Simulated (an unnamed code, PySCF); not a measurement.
# C5H8O2: results and run times by method

C5H8O2 (SMILES CC=CC(=O)OC) has 15 atoms, and is taken here as neutral and with spin multiplicity 1. A run at the CCSD(T)/def2-TZVPP level (329 basis functions) took 18 s in the unnamed code, on one NVIDIA H100 GPU and 2 threads of an AMD EPYC 7R13 (Zen 3).

Neighbour distances: C–O 1.20 to 1.42 Å, C–C 1.33 to 1.48 Å, C–H 1.08 to 1.09 Å. Single points, run with the unnamed code. Hardware for each run: one NVIDIA H100 GPU and 2 threads of an AMD EPYC 7R13 (Zen 3).

| Method | Basis | Energy (hartree) | Correlation energy (hartree) | HOMO–LUMO gap (eV) | Dipole (D) | Wall time | Notes |
| --- | --- | --- | --- | --- | --- | --- | --- |
| LDA | def2-TZVPP (329 functions) | −343.03624 | – | 4.20 | – | 4.2 s |  |
| revPBE-D4 | def2-TZVPP (329 functions) | −345.85947 | – | 4.21 | – | 5.5 s |  |
| B97M-V | def2-TZVPP (329 functions) | −345.89027 | – | 4.91 | – | 9.5 s |  |
| r²SCAN-D4 | def2-TZVPP (329 functions) | −345.73904 | – | 4.68 | 1.79 | 4.5 s | also forces |
| BHLYP-D4 | def2-TZVPP (329 functions) | −345.74054 | – | 8.81 | – | 4.8 s |  |
| HSE06-D4 | def2-TZVPP (329 functions) | −345.51806 | – | 5.92 | – | 7.5 s |  |
| PBE0-D4 | def2-TZVPP (329 functions) | −345.53689 | – | 6.70 | – | 5.5 s |  |
| PBE-QIDH | def2-TZVPP (329 functions) | −345.47451 | – | – | – | 8.0 s | 7 frozen orbitals |
| MP2 | def2-QZVPP (639 functions) | −345.24635 | −1.37041 | – | – | 8.0 s | 7 frozen orbitals |
| RPA@PBE | def2-TZVPP (329 functions) | −345.83131 | −2.05029 | – | – | 7.0 s | 7 frozen orbitals |
| CCSD(T) | def2-TZVPP (329 functions) | −345.23860 | −1.37816 | – | – | 18 s | 7 frozen orbitals |

No ratio to LDA/def2-TZVPP is drawn for the higher levels, because of different settings or a GPU on a shared host.

Another geometry was used too. Neighbour distances: C–O 1.21 to 1.42 Å, C–C 1.33 to 1.49 Å, C–H 1.08 to 1.09 Å. Single points, computed with PySCF 2.14.0. Settings: 6-31G* (114 functions).

| Method | Energy (hartree) | HOMO–LUMO gap (eV) | Dipole (D) | Hardware | Notes |
| --- | --- | --- | --- | --- | --- |
| PBE | −345.35485 | 4.08 | 1.70 | 1 thread, Intel Xeon at 2.5 GHz (Skylake/Cascade Lake) |  |
| r²SCAN | −345.57920 | 4.56 | 1.78 | 1 thread, Intel Xeon at 2.5 GHz (Skylake/Cascade Lake) |  |
| B3LYP | −345.77943 | 6.22 | 1.75 | 1 thread, Intel Xeon at 2.5 GHz (Skylake/Cascade Lake) |  |
| B2PLYP | −345.40793 | – | – | 1 thread, Intel Xeon at 2.7 GHz | 7 frozen orbitals |

The CCSD(T)/def2-TZVPP run was launched with `dft run in.yaml --threads 2 --pin off --events-out ev --progress --plain --max-ram 32768MiB --backend cuda --devices 0, --max-vram 18GiB`.

Each time is the wall time of a single run on a shared host, where other jobs can slow it. Other jobs may have used the GPU too. The unnamed code was a development build of December 2026, and later builds may differ in speed. Unless noted, its times include a search for a lower state from other starts. Results belong to these settings; their convergence is not shown here.
